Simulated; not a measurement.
# TiBr2 at 2 levels of theory: results, times and hardware

The system is a crystal of composition TiBr2. A relaxation of cell and atoms at the r²SCAN level (3 atoms, 12×12×12 k mesh) finished in 5.1 min, on 1 thread of a virtual AMD Turin (Zen 5). Every run below took under ten minutes.

Starting cell: 3 atoms, space group R-3m, edges of 6.245 Å, angles of 36°, 25.13 Å³ per atom. Relaxations of cell and atoms, run with an electronic-structure code. Further output: populations. Settings: a 12×12×12 k mesh; spin-polarised.
- PBE (plane waves to 420 eV with PAW): 5.7 min on 1 thread of an Intel Xeon Platinum 8488C (Sapphire Rapids); relaxed volume 29.57 Å³/atom, no gap, net moment 2.00 μB
- r²SCAN (plane waves to 500 eV with PAW): 5.1 min on 1 thread of a virtual AMD Turin (Zen 5); relaxed volume 28.29 Å³/atom, gap 0.57 eV, net moment 2.00 μB

No cost ratio is given, since the runs differ in hardware and settings.

The r²SCAN run was launched with `dft run input.yaml --threads 1 --pin off --max-ram 3072MiB --backend cpu --events-out ev --progress --plain --runs-dir out`.

Times are wall-clock times, each measured once on a host shared with other jobs, which makes it rough. The program was a development build of December 2026, and later builds may differ in speed. With spin, its times can include a search for a lower state. Gaps are read on the k mesh, which can miss the band edges. Some runs may not have reached the lowest state. The results hold for the settings shown, and need not be converged.
